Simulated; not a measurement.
The cost of calculations on PI2

The system is a periodic cell of composition PI2. A run at the LC-ωPBE level (6 atoms, 4×2×2 k mesh) needed 94 s, on 4 threads of an Arm Neoverse V1. Every run below took under five minutes.

Starting cell: 6 atoms, space group P-1, edges of 4.470, 7.072 and 7.295 Å, angles of 80.6°, 74.2° and 81.6°, 36.28 Å³ per atom. Relaxations at fixed volume, computed with an electronic-structure code. Settings: a 6×4×4 k mesh; no spin polarisation. Each run used 4 threads of an Arm Neoverse V1.

Method          Basis        Gap (eV)  Wall time
PBE-D3(BJ)-ATM  PAW, 420 eV  1.57      38 s
r²SCAN          PAW, 500 eV  1.82      1.7 min

No ratio is drawn from the two times, since the runs differ in settings.

The cell is the same as at the start above. Single points with forces, stress, populations and fields on a grid, run with an electronic-structure code. Settings: plane waves to 420 eV with PAW; a 4×2×2 k mesh; no spin polarisation. Each one ran with 4 threads of an Arm Neoverse V1.

Method   Gap (eV)  Pressure (GPa)  Largest force (eV/Å)  Wall time  Notes
PBE      1.58      1.3             0.066                 3.0 s
LC-ωPBE  7.23      −1.4            1.049                 94 s       also DOS

No ratio is drawn from the two times, since the runs differ in settings. The gap is 5.65 eV wider with LC-ωPBE than with PBE.

The LC-ωPBE run was launched with:
    dft run input.yaml --threads 4 --pin off --max-ram 8192MiB --backend cpu --events-out ev --progress --plain --runs-dir out

Times are wall-clock times, each measured once on a shared host, where other jobs can slow it. The program was a development build of December 2026, and later builds may differ in speed. Gaps are read on the k mesh, which can miss the band edges. Results belong to these settings; their convergence is not shown here.
